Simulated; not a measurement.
# GaAlAs2: results and run times by method

GaAlAs2 has 4 atoms, and is taken here as neutral and with spin multiplicity 1. A run at the CCSD(T)/def2-TZVPP level (186 basis functions) needed 76 s, on 4 threads of an Arm Neoverse V2, building on an earlier run. Every run below took under five minutes.

Neighbour distances: As–As 2.29 Å, Ga–As 2.66 Å, Al–As 2.62 Å. Single points, computed with an electronic-structure code. Settings: no search from other starts. Hardware for each run: 4 threads of an Arm Neoverse V2.

| Method | Basis | Energy (hartree) | Correlation energy (hartree) | HOMO–LUMO gap (eV) | Dipole (D) | Wall time | Notes |
| --- | --- | --- | --- | --- | --- | --- | --- |
| PBE-D4 | def2-TZVP (181 functions) | −6638.02283 | – | 0.92 | 0.75 | 2.6 s | started from an earlier run; also forces |
| r²SCAN-D4 | def2-TZVP (181 functions) | −6639.03900 | – | 1.00 | – | 5.0 s | started from an earlier run |
| HF | 6-31G (94 functions) | −6632.53226 | – | 6.65 | – | 0.90 s |  |
| B3LYP-D4 | def2-TZVP (181 functions) | −6639.26160 | – | 2.14 | – | 3.8 s | started from an earlier run |
| LC-ωPBE | def2-TZVP (181 functions) | −6638.10318 | – | 6.53 | – | 3.1 s | started from an earlier run |
| PBE0-D4 | def2-TZVP (181 functions) | −6638.19690 | – | 2.40 | – | 6.0 s | started from an earlier run |
| MP2 | def2-TZVP (181 functions) | −6634.40345 | −0.79081 | – | – | 4.0 s | 32 frozen orbitals; started from an earlier run |
| RPA@PBE | def2-TZVP (181 functions) | −6634.71711 | −1.18025 | – | – | 4.4 s | 32 frozen orbitals; started from an earlier run |
| CCSD(T) | def2-TZVPP (186 functions) | −6634.44044 | −0.82764 | – | – | 76 s | 32 frozen orbitals; started from an earlier run |

No ratio to PBE-D4/def2-TZVP is drawn for the higher levels, since the runs differ in settings.

The CCSD(T)/def2-TZVPP run was launched with `dft run in.yaml --threads 4 --pin off --events-out ev --progress --plain --max-ram 4787MiB`.

Each time is the wall time of a single run on a shared host, where other jobs can slow it. The times of the program are those of a development build of December 2026. The results hold for the settings shown, and need not be converged.
